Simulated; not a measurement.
CH5LiSSi at 3 levels of theory: results, times and hardware

CH5LiSSi (SMILES [LiH-][S+]=[SiH]C) has 9 atoms, and is taken here as neutral and with spin multiplicity 1. A run at the CCSD(T)/def2-TZVP level (149 basis functions) needed 19 s, on 2 threads of an Arm Neoverse V1.

Neighbour distances include: Si–S 1.98 Å, Si–C 1.89 Å, Li–S 2.41 Å, Si–H 1.46 Å. Single points, run with an electronic-structure code. Each run used 2 threads of an Arm Neoverse V1.

Method     Basis                    Energy (hartree)  Wall time  Notes
r²SCAN-D4  def2-SVP (84 functions)  −735.96399        3.3 s      no search from other starts
HF         STO-3G (33 functions)    −726.43841        0.12 s

No cost ratio is given, since the runs differ in settings.

Another geometry was used too. Neighbour distances include: Si–S 1.99 Å, Si–C 1.85 Å, Li–S 2.43 Å, Si–H 1.49 Å. Single point, run with an electronic-structure code. Settings: def2-TZVP (149 functions). CCSD(T) (11 frozen orbitals) took 19 s on 2 threads of an Arm Neoverse V1. Result: energy −735.30308 hartree, correlation energy −0.57600 hartree.

The CCSD(T)/def2-TZVP run was launched with:
    dft run input.yaml --threads 2 --pin off --max-ram 4350MiB --events-out events.jsonl --progress --plain --runs-dir runs

Times are wall-clock times, each measured once on a host shared with other jobs, which makes it rough. The times of the program are those of a development build of December 2026. Unless noted, its times include a search for a lower state from other starts. The results hold for the settings shown, and need not be converged.
